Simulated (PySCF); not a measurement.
# CH10BN3Si2: results and run times by method

CH10BN3Si2 (SMILES N#C[BH-]([NH3+])N([SiH3])[SiH3]) has 17 atoms, and is taken here as neutral and with spin multiplicity 1. An NMR calculation at the PBE0/pcSseg-1 level (183 basis functions) finished in 44 s in PySCF, on 1 thread of an Arm Neoverse N1. Every run below took under five minutes.

Neighbour distances include: Si–N 1.73 Å, C–N 1.15 Å, B–N 1.51 to 1.68 Å, B–C 1.55 Å. NMR calculations with field gradients, computed with PySCF 2.14.0 (with in-house routines). Settings: density fitting. Each run used 1 thread of an Arm Neoverse N1.

| Method | Basis | Mean C shielding (ppm) | Mean H shielding (ppm) | HOMO–LUMO gap (eV) | Wall time | Notes |
| --- | --- | --- | --- | --- | --- | --- |
| PW91 | aug-cc-pVDZ (259 functions) | 65.2 | 27.46 | 4.61 | 2.3 min | continuum solvent, chloroform; also a triplet excitation |
| PBE0 | pcSseg-1 (183 functions) | 53.0 | 27.65 | 6.92 | 44 s |  |

No ratio is drawn from the two times, since the runs differ in settings.

Times are wall-clock times, each measured once on a shared host, where other jobs can slow it. Results belong to these settings; their convergence is not shown here.
